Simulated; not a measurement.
# What PBEsol and r²SCAN cost for Hg4S4

The system is a slab of composition Hg4S4. A run at the r²SCAN level (8 atoms, 9×9×1 k mesh) finished in 36 s, on 1 thread of an Intel Xeon Platinum 8581C (Emerald Rapids). Every run below took under five minutes.

Cell: 8 atoms, edges of 4.192, 4.192 and 26.124 Å, angles of 90°, 90° and 120°. Single points with forces and stress, computed with an electronic-structure code. Settings: a 9×9×1 k mesh; no spin polarisation. Each one ran with 1 thread of an Intel Xeon Platinum 8581C (Emerald Rapids).

| Method | Basis | Gap (eV) | Largest force (eV/Å) | Wall time | Notes |
| --- | --- | --- | --- | --- | --- |
| PBEsol | PAW, 420 eV | none | 0.869 | 22 s | also fields on a grid |
| r²SCAN | PAW, 550 eV | none | 0.905 | 36 s |  |

No cost ratio is given, since the runs differ in settings. The forces show that the atoms are well away from equilibrium.

The starting cell is the same as above. Relaxation of the atoms, computed with an electronic-structure code. Settings: plane waves to 500 eV with PAW; a 9×9×1 k mesh; no spin polarisation. r²SCAN took 4.0 min on 1 thread of an Intel Xeon Platinum 8581C (Emerald Rapids). Result: no gap.

The r²SCAN (single point) run was launched with `dft run input.yaml --threads 1 --pin off --max-ram 3072MiB --backend cpu --events-out ev --progress --plain --runs-dir out`.

Each time is the wall time of a single run on a host shared with other jobs, which makes it rough. The program was a development build of December 2026, and later builds may differ in speed. The results hold for the settings shown, and need not be converged.
